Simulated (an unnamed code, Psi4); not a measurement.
Timings for YN2H4Cl: PBE, CCSD(T) and more

YN2H4Cl (SMILES [NH2][Y]([NH2])[Cl]) has 8 atoms, and is taken here as neutral and with spin multiplicity 1. A run at the CCSD(T)/def2-TZVPP level (216 basis functions) needed 1.8 min in the unnamed code, on 4 threads of an Arm Neoverse V1.

Neighbour distances: Y–Cl 2.49 Å, Y–N 2.13 Å, N–H 1.01 Å. Single points, run with the unnamed code. Settings: core potential. Each one ran with 4 threads of an Arm Neoverse V1.

Method      Basis                       Energy (hartree)  Correlation energy (hartree)  HOMO–LUMO gap (eV)  Dipole (D)  Wall time  Notes
LDA         def2-TZVPP (216 functions)  −608.14808        –                             3.28                –           1.6 s
BLYP-D4     def2-TZVPP (216 functions)  −610.60718        –                             3.16                –           1.9 s
B97M-V      def2-TZVPP (216 functions)  −610.54177        –                             3.70                –           8.0 s
r²SCAN-D4   def2-TZVPP (216 functions)  −610.59400        –                             3.98                3.23        4.3 s      also forces
HSE06-D4    def2-TZVPP (216 functions)  −610.36459        –                             4.59                –           2.4 s
PBE0-D4     def2-TZVPP (216 functions)  −610.37967        –                             5.36                –           2.4 s
r²SCAN0-D4  def2-TZVPP (216 functions)  −610.54658        –                             5.80                –           4.6 s
B2PLYP      def2-TZVPP (216 functions)  −610.37383        –                             –                   –           4.6 s      7 frozen orbitals
MP2         def2-QZVPP (385 functions)  −609.86251        −0.98525                      –                   –           15 s       7 frozen orbitals
RPA@PBE     def2-TZVPP (216 functions)  −610.19548        −1.39043                      –                   –           4.4 s      7 frozen orbitals
CCSD(T)     def2-TZVPP (216 functions)  −609.80679        −0.95100                      –                   –           1.8 min    7 frozen orbitals

With matching settings and hardware, B2PLYP/def2-TZVPP took about 2.9 times as long as LDA/def2-TZVPP, RPA@PBE/def2-TZVPP about 2.8 times and CCSD(T)/def2-TZVPP about 66 times. No ratio to LDA/def2-TZVPP is drawn for r²SCAN-D4/def2-TZVPP or MP2/def2-QZVPP, since the runs differ in settings.

Neighbour distances: Y–Cl 2.49 Å, Y–N 2.13 Å, N–H 1.01 Å. Single points, computed with Psi4 1.11. Settings: density fitting; core potential. Each one ran with 2 threads of an Intel Xeon Platinum 8259CL (Cascade Lake).

Method     Basis                       Energy (hartree)  Correlation energy (hartree)  HOMO–LUMO gap (eV)  Dipole (D)  Notes
PBE-D4     def2-TZVPP (216 functions)  −610.35229        –                             3.30                3.22
r²SCAN-D4  def2-TZVPP (216 functions)  −610.59400        –                             3.98                3.24
B3LYP-D4   def2-TZVPP (216 functions)  −610.71155        –                             4.80                3.19
MP2        def2-QZVPP (385 functions)  −609.86226        −0.98504                      –                   –           7 frozen orbitals; density fitting for correlation
CCSD(T)    def2-TZVPP (216 functions)  −609.80759        −0.95183                      –                   –           7 frozen orbitals; density fitting for correlation

No ratio to PBE-D4/def2-TZVPP is drawn for the higher levels, since the runs differ in settings.

The CCSD(T)/def2-TZVPP (unnamed code) run was launched with:
    dft run in.yaml --threads 4 --pin off --events-out ev --progress --plain --max-ram 10444MiB

Times are wall-clock times, each measured once on a host shared with other jobs, which makes it rough. The unnamed code was a development build of December 2026, and later builds may differ in speed. Unless noted, its times include a search for a lower state from other starts. The results hold for the settings shown, and need not be converged.
